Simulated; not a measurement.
# The cost of calculations on C3H3BBe

C3H3BBe has 8 atoms, and is taken here as neutral and with spin multiplicity 1. A run at the r²SCAN-D4/def2-SVP level (80 basis functions) took 2.0 s, on 2 threads of an Intel Xeon at 2.5 GHz (Skylake/Cascade Lake).

Neighbour distances include: C–C 1.28 to 1.32 Å, B–C 1.36 Å, Be–C 1.79 to 2.12 Å, C–H 1.06 Å. Single points, computed with an electronic-structure code. Hardware for each run: 2 threads of an Intel Xeon at 2.5 GHz (Skylake/Cascade Lake).

| Method | Basis | Energy (hartree) | HOMO–LUMO gap (eV) | Wall time | Notes |
| --- | --- | --- | --- | --- | --- |
| r²SCAN-D4 | def2-SVP (80 functions) | −155.36395 | 2.69 | 2.0 s | no search from other starts |
| HF | STO-3G (28 functions) | −152.57834 | – | 0.33 s |  |

No cost ratio is given, since the runs differ in settings.

The r²SCAN-D4/def2-SVP run was launched with `dft run input.yaml --threads 2 --pin off --max-ram 4350MiB --events-out events.jsonl --progress --plain --runs-dir runs`.

Each time is the wall time of a single run on a host shared with other jobs, which makes it rough. The program was a development build of December 2026, and later builds may differ in speed. Unless noted, its times include a search for a lower state from other starts. Results belong to these settings; their convergence is not shown here.
